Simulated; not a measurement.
# The cost of calculations on WSi4

WSi4 has 5 atoms, and is taken here with a charge of −1 and with spin multiplicity 2. A run at the PBE0-D4/def2-TZVPD level (215 basis functions) finished in 25 s, on 4 threads of an Arm Neoverse V2. Every run below took under a minute.

Neighbour distances: W–Si 2.32 to 2.77 Å, Si–Si 2.39 to 2.76 Å. Single points, computed with an electronic-structure code. Settings: def2-TZVPD (215 functions); unrestricted; no search from other starts; core potential. Each run used 4 threads of an Arm Neoverse V2.
- PBE-D4 (started from an earlier run): 13 s; energy −1224.58302 hartree
- r²SCAN-D4 (started from an earlier run): 34 s; energy −1225.02247 hartree
- PBE0-D4: 25 s; energy −1224.60616 hartree

No ratio to PBE-D4 is drawn for r²SCAN-D4 or PBE0-D4, because of different settings or a start from an earlier run. The highest filled level lies above zero in at least one run, where the extra charge is then held only by the finite basis.

The PBE0-D4 run was launched with `dft run in.yaml --threads 4 --pin off --events-out ev --progress --plain --max-ram 4787MiB`.

Each time is the wall time of a single run on a host shared with other jobs, which makes it rough. The program was a development build of December 2026, and later builds may differ in speed. Results belong to these settings; their convergence is not shown here.
